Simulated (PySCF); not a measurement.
# What mPW1PW91 and PBE0 cost for C5H9AsO2

C5H9AsO2 (SMILES O=COC1CC[AsH]C1) has 17 atoms, and is taken here as neutral and with spin multiplicity 1. An NMR calculation at the PBE0/pcSseg-1 level (205 basis functions) took 72 s in PySCF, on 1 thread of an Arm Neoverse N1. Every run below took under five minutes.

Neighbour distances include: C–As 1.98 to 2.01 Å, C–O 1.20 to 1.43 Å, C–C 1.51 to 1.52 Å, As–H 1.53 Å. NMR calculations, run with PySCF 2.14.0 (with in-house routines). Settings: pcSseg-1 (205 functions); density fitting. Each run used 1 thread of an Arm Neoverse N1.
- PBE0 (also field gradients): 72 s; mean C shielding 121.0 ppm, mean H shielding 28.33 ppm, HOMO–LUMO gap 7.32 eV
- mPW1PW91: 65 s; mean C shielding 120.0 ppm, mean H shielding 28.38 ppm, HOMO–LUMO gap 7.34 eV

No cost ratio is given, since the runs differ in settings.

Times are wall-clock times, each measured once on a host shared with other jobs, which makes it rough. Results belong to these settings; their convergence is not shown here.
